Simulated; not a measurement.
# What r²SCAN and CCSD(T) cost for CMgSi

CMgSi (SMILES [C]1=[Si+][Mg]1) has 3 atoms, and is taken here with a charge of +1 and with spin multiplicity 2. A run at the CCSD(T)/def2-TZVPP level (105 basis functions) took 14 s, on 2 threads of an Arm Neoverse V1. Every run below took under a minute.

Neighbour distances: Mg–Si 2.80 Å, Si–C 1.69 Å, Mg–C 2.01 Å. Single points, run with an electronic-structure code. Settings: unrestricted. Each one ran with 2 threads of an Arm Neoverse V1.

| Method | Basis | Energy (hartree) | Correlation energy (hartree) | Wall time | Notes |
| --- | --- | --- | --- | --- | --- |
| PBE0 | def2-TZVPD (115 functions) | −527.00234 | – | 6.0 s | also forces |
| CCSD(T) | def2-TZVPP (105 functions) | −526.49066 | −0.44428 | 14 s | 7 frozen orbitals |

No ratio is drawn from the two times, since the runs differ in settings. ⟨S²⟩ of the unrestricted determinant reaches 1.19, against 0.75 for a pure spin state. The T1 diagnostic reaches 0.057, so coupled cluster is less dependable here than usual.

Another geometry was used too. Neighbour distances: Mg–Si 2.78 Å, Si–C 1.80 Å, Mg–C 2.04 Å. Single point, computed with an electronic-structure code. Settings: def2-SVP (50 functions); unrestricted; no search from other starts. r²SCAN-D4 took 1.6 s on 2 threads of an Arm Neoverse V1. Result: energy −526.98098 hartree.

The CCSD(T)/def2-TZVPP run was launched with `dft run input.yaml --threads 2 --pin off --max-ram 4350MiB --events-out events.jsonl --progress --plain --runs-dir runs`.

Each time is the wall time of a single run on a shared host, where other jobs can slow it. The program was a development build of December 2026, and later builds may differ in speed. Unless noted, its times include a search for a lower state from other starts. The results hold for the settings shown, and need not be converged.
